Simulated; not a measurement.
# How long does CCSD(T) take for CH3F2NOSn?

CH3F2NOSn has 9 atoms, and is taken here as neutral and with spin multiplicity 1. A run at the CCSD(T)/def2-TZVPP level (247 basis functions) needed 4.0 min, on 4 threads of an Intel Xeon Platinum 8259CL (Cascade Lake). Every run below took under five minutes.

Neighbour distances include: Sn–N 2.04 Å, C–F 1.30 Å, C–O 1.18 Å, Sn–H 1.78 Å. No bond of normal length joins SnNH3 and CF2O, which come within 2.89 Å. Single points, run with an electronic-structure code. Settings: core potential. Hardware for each run: 4 threads of an Intel Xeon Platinum 8259CL (Cascade Lake).

| Method | Basis | Energy (hartree) | Correlation energy (hartree) | HOMO–LUMO gap (eV) | Dipole (D) | Wall time | Notes |
| --- | --- | --- | --- | --- | --- | --- | --- |
| BLYP-D4 | def2-TZVPP (247 functions) | −583.96573 | – | 2.80 | – | 2.4 s |  |
| revPBE-D4 | def2-TZVPP (247 functions) | −583.99851 | – | 2.88 | – | 2.4 s |  |
| B97M-V | def2-TZVPP (247 functions) | −583.94342 | – | 3.09 | – | 7.5 s |  |
| r²SCAN-D4 | def2-TZVPP (247 functions) | −583.96088 | – | 3.21 | 1.81 | 4.3 s | also forces |
| HF | def2-TZVP (223 functions) | −581.32322 | – | – | – | 1.6 s |  |
| HSE06-D4 | def2-TZVPP (247 functions) | −583.66106 | – | 3.82 | – | 3.6 s |  |
| LC-ωPBE | def2-TZVPP (247 functions) | −583.85866 | – | 9.09 | – | 3.0 s |  |
| PBE0-D4 | def2-TZVPP (247 functions) | −583.67878 | – | 4.58 | – | 3.4 s |  |
| B2PLYP | def2-TZVPP (247 functions) | −583.61194 | – | – | – | 7.0 s | 9 frozen orbitals |
| MP2 | def2-TZVP (223 functions) | −582.72316 | −1.39993 | – | – | 4.6 s | 9 frozen orbitals |
| RPA@PBE | def2-TZVPP (247 functions) | −583.34165 | −2.10386 | – | – | 7.5 s | 9 frozen orbitals |
| CCSD(T) | def2-TZVPP (247 functions) | −582.78935 | −1.46426 | – | – | 4.0 min | 9 frozen orbitals |

At the same numerical settings on the same kind of machine, B2PLYP/def2-TZVPP took about 3.0 times as long as BLYP-D4/def2-TZVPP, RPA@PBE/def2-TZVPP about 3.2 times and CCSD(T)/def2-TZVPP about 100 times. No ratio to BLYP-D4/def2-TZVPP is drawn for r²SCAN-D4/def2-TZVPP or MP2/def2-TZVP, since the runs differ in settings.

The CCSD(T)/def2-TZVPP run was launched with `dft run in.yaml --threads 4 --pin off --events-out ev --progress --plain --max-ram 10444MiB`.

Times are wall-clock times, each measured once on a shared host, where other jobs can slow it. The program was a development build of December 2026, and later builds may differ in speed. Unless noted, its times include a search for a lower state from other starts. The results hold for the settings shown, and need not be converged.
